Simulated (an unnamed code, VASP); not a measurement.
# Timings for Hf2PbN4: r²SCAN

The system is a crystal of composition Hf2PbN4. A relaxation of cell and atoms at the r²SCAN+rVV10 level (7 atoms, 8×8×8 k mesh) needed 86 s in the unnamed code, on 4 threads of an Arm Neoverse V2.

Starting cell: 7 atoms, space group I4/mmm, edges of 6.347 Å, angles of 141.7°, 141.7° and 55.2°, 13.91 Å³ per atom. Relaxation of cell and atoms, run with the unnamed code. Settings: plane waves to 500 eV with PAW; an 8×8×8 k mesh; no spin polarisation. r²SCAN+rVV10 took 86 s on 4 threads of an Arm Neoverse V2. Result: relaxed volume 13.91 Å³/atom, no gap.

The cell is the same as at the start above. Single point with forces and stress, computed with VASP 6.6.1. Settings: plane waves to 600 eV with PAW (Hf_pv, N, Pb_d); an 8×8×8 k mesh; no spin polarisation. PBEsol result: no gap, pressure −0.8 GPa, largest force 0.042 eV/Å.

The r²SCAN+rVV10 run was launched with `dft run input.yaml --threads 4 --pin off --max-ram 4608MiB --backend cpu --events-out ev --progress --plain --runs-dir out`.

Each time is the wall time of a single run on a host shared with other jobs, which makes it rough. The unnamed code was a development build of December 2026, and later builds may differ in speed. The results hold for the settings shown, and need not be converged.
